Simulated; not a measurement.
# How long does r²SCAN take for Na2ZnS2?

The system is a crystal of composition Na2ZnS2. A run at the r²SCAN level (20 atoms, 3×4×4 k mesh) needed 1.7 min, on 1 thread of an Intel Xeon 6975P-C (Granite Rapids). Every run below took under five minutes.

Cell: 20 atoms, space group P2_1/c, edges of 8.791, 7.029 and 6.810 Å, angles of 90°, 94° and 90°, 20.99 Å³ per atom. Single points with forces, stress, populations, fields on a grid and field gradients, computed with an electronic-structure code. Settings: a 3×4×4 k mesh; no spin polarisation. Hardware for each run: 1 thread of an Intel Xeon 6975P-C (Granite Rapids).
- PBE (plane waves to 420 eV with PAW): 50 s; gap 2.39 eV, pressure 1.5 GPa, largest force 0.127 eV/Å
- r²SCAN (plane waves to 500 eV with PAW): 1.7 min; gap 2.97 eV, pressure 0.1 GPa, largest force 0.022 eV/Å

No ratio is drawn from the two times, since the runs differ in settings.

The r²SCAN run was launched with `dft run input.yaml --threads 1 --pin off --max-ram 2560MiB --backend cpu --events-out ev --progress --plain --runs-dir out`.

Times are wall-clock times, each measured once on a host shared with other jobs, which makes it rough. The program was a development build of December 2026, and later builds may differ in speed. Gaps are read on the k mesh, which can miss the band edges. The results hold for the settings shown, and need not be converged.
